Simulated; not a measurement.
# How long does r²SCAN take for CClF3Si?

CClF3Si has 6 atoms, and is taken here as neutral and with spin multiplicity 1. A run at the r²SCAN-D4/def2-SVP level (92 basis functions) finished in 2.4 s, on 1 thread of an Intel Xeon Platinum 8259CL (Cascade Lake). Every run below took under ten seconds.

Neighbour distances: C–Cl 1.62 Å, Si–F 1.62 Å, Si–C 1.93 Å, C–F 1.35 Å. No bond of normal length joins CClF2Si and F, which come within 2.08 Å. Single points, run with an electronic-structure code. Hardware for each run: 1 thread of an Intel Xeon Platinum 8259CL (Cascade Lake).
- r²SCAN-D4 (def2-SVP, 92 functions; no search from other starts): 2.4 s; energy −1086.48483 hartree, HOMO–LUMO gap 1.79 eV
- HF (STO-3G, 38 functions): 0.58 s; energy −1071.35580 hartree

No cost ratio is given, since the runs differ in settings.

The r²SCAN-D4/def2-SVP run was launched with `dft run input.yaml --threads 1 --pin off --max-ram 2610MiB --events-out events.jsonl --progress --plain --runs-dir runs`.

Each time is the wall time of a single run on a host shared with other jobs, which makes it rough. The times of the program are those of a development build of December 2026. Unless noted, its times include a search for a lower state from other starts. The results hold for the settings shown, and need not be converged.
